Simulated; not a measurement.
Timings for BN2H4Cl: PBE, CCSD(T) and more

BN2H4Cl (SMILES NB(N)Cl) has 8 atoms, and is taken here as neutral and with spin multiplicity 1. A run at the CCSD(T)/def2-TZVPP level (191 basis functions) needed 24 s, on 4 threads of an Arm Neoverse V2. Every run below took under a minute.

Neighbour distances: B–Cl 1.79 Å, B–N 1.40 Å, N–H 1.00 Å. Single points, computed with an electronic-structure code. Each one ran with 4 threads of an Arm Neoverse V2.

Method      Basis                       Energy (hartree)  Correlation energy (hartree)  HOMO–LUMO gap (eV)  Dipole (D)  Wall time  Notes
LDA         def2-TZVPP (191 functions)  −594.49554        –                             5.92                –           0.60 s
revPBE-D4   def2-TZVPP (191 functions)  −597.05903        –                             5.84                –           0.95 s
B97M-V      def2-TZVPP (191 functions)  −597.04544        –                             6.45                –           3.3 s
r²SCAN-D4   def2-TZVPP (191 functions)  −597.06523        –                             6.97                2.84        2.1 s      also forces
HSE06-D4    def2-TZVPP (191 functions)  −596.84740        –                             7.30                –           1.4 s
PBE0-D4     def2-TZVPP (191 functions)  −596.86294        –                             8.07                –           1.2 s
r²SCAN0-D4  def2-TZVPP (191 functions)  −597.04806        –                             8.83                –           2.3 s
B2PLYP      def2-TZVPP (191 functions)  −596.93159        –                             –                   –           2.2 s      8 frozen orbitals
MP2         def2-QZVPP (361 functions)  −596.41675        −0.77111                      –                   –           7.0 s      8 frozen orbitals
RPA@PBE     def2-TZVPP (191 functions)  −596.73537        −1.14814                      –                   –           2.2 s      8 frozen orbitals
CCSD(T)     def2-TZVPP (191 functions)  −596.40290        −0.77673                      –                   –           24 s       8 frozen orbitals

On like hardware and at like settings, B2PLYP/def2-TZVPP took about 0.68 times as long as B97M-V/def2-TZVPP, RPA@PBE/def2-TZVPP about 0.66 times and CCSD(T)/def2-TZVPP about 7.4 times. A ratio under one can come from fewer iterations or a quieter host. No ratio to B97M-V/def2-TZVPP is drawn for MP2/def2-QZVPP, since the runs differ in settings.

Neighbour distances at the start: B–Cl 1.86 Å, B–N 1.55 Å, N–H 1.06 Å. Geometry optimisations, run with an electronic-structure code.

Method     Basis                    Energy (hartree)  Dipole (D)  Wall time  Hardware
PBE        def2-SVP (80 functions)  −596.48597        2.87        24 s       1 thread, Arm Neoverse V2
r²SCAN-D4  6-31G* (72 functions)    −596.95954        3.26        42 s       2 threads, Arm Neoverse V1
PBE0       def2-SVP (80 functions)  −596.54222        2.92        41 s       1 thread, Arm Neoverse V1

No ratio to PBE/def2-SVP is drawn for r²SCAN-D4/6-31G* or PBE0/def2-SVP, since the runs differ in hardware or settings.

The CCSD(T)/def2-TZVPP run was launched with:
    dft run in.yaml --threads 4 --pin off --events-out ev --progress --plain --max-ram 10444MiB

Each time is the wall time of a single run on a shared host, where other jobs can slow it. The times of the program are those of a development build of December 2026. Unless noted, its times include a search for a lower state from other starts. Results belong to these settings; their convergence is not shown here.
